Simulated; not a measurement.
# Timings for B15: PBE, RPA@PBE and more

B15 has 15 atoms, and is taken here with a charge of −1 and with spin multiplicity 1. A run at the RPA@PBE/def2-SVPD level (300 basis functions) needed 25 s, on 4 threads of an Arm Neoverse V1, building on an earlier run.

Neighbour distances: B–B 1.54 to 1.88 Å. Single points, run with an electronic-structure code. Settings: no search from other starts. Each one ran with 4 threads of an Arm Neoverse V1.

| Method | Basis | Energy (hartree) | Correlation energy (hartree) | HOMO–LUMO gap (eV) | Wall time | Notes |
| --- | --- | --- | --- | --- | --- | --- |
| PBE-D4 | def2-SVPD (300 functions) | −371.81456 | – | 1.25 | 22 s | started from an earlier run |
| r²SCAN-D4 | def2-TZVPD (555 functions) | −372.49862 | – | 1.40 | 38 s | started from an earlier run; also forces |
| HF | 6-31G (135 functions) | −369.69390 | – | 6.38 | 2.1 s |  |
| B3LYP-D4 | 6-31G (135 functions) | −372.50286 | – | 2.21 | 3.6 s |  |
| PBE0-D4 | def2-SVPD (300 functions) | −371.85342 | – | 2.46 | 15 s | started from an earlier run |
| MP2 | def2-SVPD (300 functions) | −371.00090 | −1.39372 | – | 23 s | 15 frozen orbitals; started from an earlier run |
| RPA@PBE | def2-SVPD (300 functions) | −371.60891 | −2.08627 | – | 25 s | 15 frozen orbitals; started from an earlier run |

With matching settings and hardware, B3LYP-D4/6-31G took about 1.7 times as long as HF/6-31G. No ratio to HF/6-31G is drawn for PBE0-D4/def2-SVPD, MP2/def2-SVPD or RPA@PBE/def2-SVPD, since the runs differ in settings.

The RPA@PBE/def2-SVPD run was launched with `dft run in.yaml --threads 4 --pin off --events-out ev --progress --plain --max-ram 6963MiB`.

Each time is the wall time of a single run on a host shared with other jobs, which makes it rough. The program was a development build of December 2026, and later builds may differ in speed. Results belong to these settings; their convergence is not shown here.
